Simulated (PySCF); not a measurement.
# CH8F2Si2 at 9 levels of theory: results, times and hardware

CH8F2Si2 has 13 atoms, and is taken here as neutral and with spin multiplicity 1. A run at the CCSD(T)/def2-SVP level (118 basis functions) finished in 2.5 min in PySCF, on 2 threads of an Intel Xeon Platinum 8259CL (Cascade Lake). Every run below took under five minutes.

Neighbour distances: Si–F 1.60 to 1.96 Å, Si–C 1.91 to 2.06 Å, Si–H 1.48 to 1.49 Å, C–H 1.09 to 1.33 Å. The geometry comes from a search for a transition state. Single points, run with PySCF 2.14.0. Settings: density fitting. Each run used 2 threads of an Intel Xeon Platinum 8259CL (Cascade Lake).

| Method | Basis | Energy (hartree) | Correlation energy (hartree) | HOMO–LUMO gap (eV) | Dipole (D) | Wall time | Notes |
| --- | --- | --- | --- | --- | --- | --- | --- |
| PBE-D4 | def2-TZVPP (289 functions) | −821.18392 | – | 6.03 | 3.33 | 35 s |  |
| SVWN5 | def2-TZVPP (289 functions) | −817.74103 | – | 5.87 | 3.43 | 26 s |  |
| r²SCAN-D4 | def2-TZVPP (289 functions) | −821.57492 | – | 6.74 | 3.43 | 68 s |  |
| B3LYP-D4 | def2-TZVPP (289 functions) | −821.79651 | – | 7.87 | 3.50 | 25 s |  |
| PBE0-D4 | def2-TZVPP (289 functions) | −821.24855 | – | 8.24 | 3.52 | 28 s |  |
| ωB97M-V | def2-TZVPP (289 functions) | −821.59933 | – | 12.15 | 3.49 | 2.7 min |  |
| PBE-QIDH | def2-TZVPP (289 functions) | −821.04591 | – | – | – | 34 s | 13 frozen orbitals |
| MP2 | def2-TZVPP (289 functions) | −820.36930 | −0.98131 | – | – | 7.5 s | 13 frozen orbitals |
| CCSD(T) | def2-SVP (118 functions) | −819.70132 | −0.83008 | – | – | 2.5 min | 13 frozen orbitals |

At the same numerical settings on the same kind of machine, ωB97M-V/def2-TZVPP took about 4.5 times as long as PBE-D4/def2-TZVPP, PBE-QIDH/def2-TZVPP about as long and MP2/def2-TZVPP about 0.21 times. A ratio under one can come from fewer iterations or a quieter host. No ratio to PBE-D4/def2-TZVPP is drawn for CCSD(T)/def2-SVP, since the runs differ in settings.

The CCSD(T)/def2-SVP run was launched with `python input.py`.

Times are wall-clock times, each measured once on a host shared with other jobs, which makes it rough. The results hold for the settings shown, and need not be converged.
